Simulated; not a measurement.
# CH5CuO2: results and run times by method

CH5CuO2 (SMILES C[O][Cu-][OH2+]) has 9 atoms, and is taken here as neutral and with spin multiplicity 1. A run at the CCSD(T)/def2-TZVPP level (227 basis functions) needed 1.9 min, on 4 threads of an Arm Neoverse V2.

Neighbour distances: Cu–O 1.78 to 1.94 Å, C–O 1.39 Å, O–H 0.96 Å, C–H 1.10 Å. Single points, computed with an electronic-structure code. Each run used 4 threads of an Arm Neoverse V2.

| Method | Basis | Energy (hartree) | Correlation energy (hartree) | HOMO–LUMO gap (eV) | Dipole (D) | Wall time | Notes |
| --- | --- | --- | --- | --- | --- | --- | --- |
| LDA | def2-TZVPP (227 functions) | −1827.96086 | – | 2.17 | – | 1.1 s |  |
| revPBE-D4 | def2-TZVPP (227 functions) | −1832.03588 | – | 2.09 | – | 1.6 s |  |
| B97M-V | def2-TZVPP (227 functions) | −1831.79414 | – | 2.59 | – | 8.0 s |  |
| r²SCAN-D4 | def2-TZVPP (227 functions) | −1832.06992 | – | 2.79 | 6.68 | 4.0 s | also forces |
| HSE06-D4 | def2-TZVPP (227 functions) | −1831.71119 | – | 3.59 | – | 2.5 s |  |
| PBE0-D4 | def2-TZVPP (227 functions) | −1831.72378 | – | 4.37 | – | 2.3 s |  |
| r²SCANh-D4 | def2-TZVPP (227 functions) | −1832.03458 | – | 3.65 | – | 3.7 s |  |
| PBE-QIDH | def2-TZVPP (227 functions) | −1831.44087 | – | – | – | 4.6 s | 12 frozen orbitals |
| MP2 | def2-QZVPP (421 functions) | −1830.85517 | −1.29552 | – | – | 15 s | 12 frozen orbitals |
| RPA@PBE | def2-TZVPP (227 functions) | −1831.14107 | −1.71355 | – | – | 5.5 s | 12 frozen orbitals |
| CCSD(T) | def2-TZVPP (227 functions) | −1830.70973 | −1.20043 | – | – | 1.9 min | 12 frozen orbitals |

With matching settings and hardware, PBE-QIDH/def2-TZVPP took about 4.3 times as long as LDA/def2-TZVPP, RPA@PBE/def2-TZVPP about 5.2 times and CCSD(T)/def2-TZVPP about 110 times. No ratio to LDA/def2-TZVPP is drawn for r²SCAN-D4/def2-TZVPP or MP2/def2-QZVPP, since the runs differ in settings.

The CCSD(T)/def2-TZVPP run was launched with `dft run in.yaml --threads 4 --pin off --events-out ev --progress --plain --max-ram 10444MiB`.

Each time is the wall time of a single run on a shared host, where other jobs can slow it. The times of the program are those of a development build of December 2026. Unless noted, its times include a search for a lower state from other starts. The results hold for the settings shown, and need not be converged.
